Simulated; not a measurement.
# Si2H8O3F2: results and run times by method

Si2H8O3F2 has 15 atoms, and is taken here as neutral and with spin multiplicity 1. A run at the CCSD(T)/def2-TZVPP level (351 basis functions) took 20 s, on one NVIDIA H100 GPU and 4 threads of an AMD EPYC 7R13 (Zen 3). Every run below took under a minute.

Neighbour distances: Si–F 1.57 to 1.58 Å, Si–O 1.61 to 1.62 Å, Si–H 1.48 to 1.49 Å, O–H 0.96 Å. No bond of normal length joins SiH2O2F2, SiH4 and H2O, which come within 2.02 Å. The geometry need not be a minimum. Single points, computed with an electronic-structure code.

| Method | Basis | Energy (hartree) | Correlation energy (hartree) | HOMO–LUMO gap (eV) | Wall time | Hardware | Notes |
| --- | --- | --- | --- | --- | --- | --- | --- |
| BLYP-D4 | def2-TZVPP (351 functions) | −1009.56818 | – | – | 3.4 s | 1 × NVIDIA H100 + 4 threads, AMD EPYC 7R13 (Zen 3) |  |
| PBE-D4 | def2-TZVPP (351 functions) | −1008.87779 | – | – | 3.4 s | 1 × NVIDIA H100 + 4 threads, AMD EPYC 7R13 (Zen 3) |  |
| B97M-V | def2-TZVPP (351 functions) | −1009.32633 | – | – | 6.5 s | 1 × NVIDIA H100 + 4 threads, AMD EPYC 7R13 (Zen 3) |  |
| r²SCAN-D4 | def2-TZVPP (351 functions) | −1009.37471 | – | – | 4.3 s | 1 × NVIDIA H100 + 4 threads, AMD EPYC 7R13 (Zen 3) |  |
| HF | STO-3G (51 functions) | −993.48554 | – | – | 0.30 s | 4 threads, AMD EPYC 7R13 (Zen 3) |  |
| B3LYP-D4 | def2-TZVPP (351 functions) | −1009.68456 | – | – | 4.2 s | 1 × NVIDIA H100 + 4 threads, AMD EPYC 7R13 (Zen 3) |  |
| PBE0-D4 | def2-TZVPP (351 functions) | −1008.94050 | – | 8.31 | 6.5 s | 1 × NVIDIA H100 + 4 threads, AMD EPYC 7R13 (Zen 3) |  |
| ωB97M-V | def2-TZVPP (351 functions) | −1009.44965 | – | – | 8.5 s | 1 × NVIDIA H100 + 4 threads, AMD EPYC 7R13 (Zen 3) |  |
| PBE-QIDH | def2-TZVPP (351 functions) | −1008.72352 | – | – | 7.0 s | 1 × NVIDIA H100 + 4 threads, AMD EPYC 7R13 (Zen 3) | 15 frozen orbitals |
| MP2 | def2-QZVPP (665 functions) | −1008.13859 | −1.62915 | – | 7.5 s | 1 × NVIDIA H100 + 4 threads, AMD EPYC 7R13 (Zen 3) | 15 frozen orbitals |
| RPA@PBE | def2-TZVPP (351 functions) | −1008.73119 | −2.35418 | – | 9.0 s | 1 × NVIDIA H100 + 4 threads, AMD EPYC 7R13 (Zen 3) | 15 frozen orbitals |
| CCSD(T) | def2-TZVPP (351 functions) | −1008.05558 | −1.58629 | – | 20 s | 1 × NVIDIA H100 + 4 threads, AMD EPYC 7R13 (Zen 3) | 15 frozen orbitals |

No ratio to PBE-D4/def2-TZVPP is drawn for the higher levels, because of different settings or a GPU on a shared host.

The CCSD(T)/def2-TZVPP run was launched with `dft run in.yaml --threads 4 --pin off --events-out ev --progress --plain --max-ram 66560MiB --backend cuda --devices 0, --max-vram 37GiB`.

Times are wall-clock times, each measured once on a shared host, where other jobs can slow it. Other jobs may have used the GPU too. The times of the program are those of a development build of December 2026. Unless noted, its times include a search for a lower state from other starts. The results hold for the settings shown, and need not be converged.
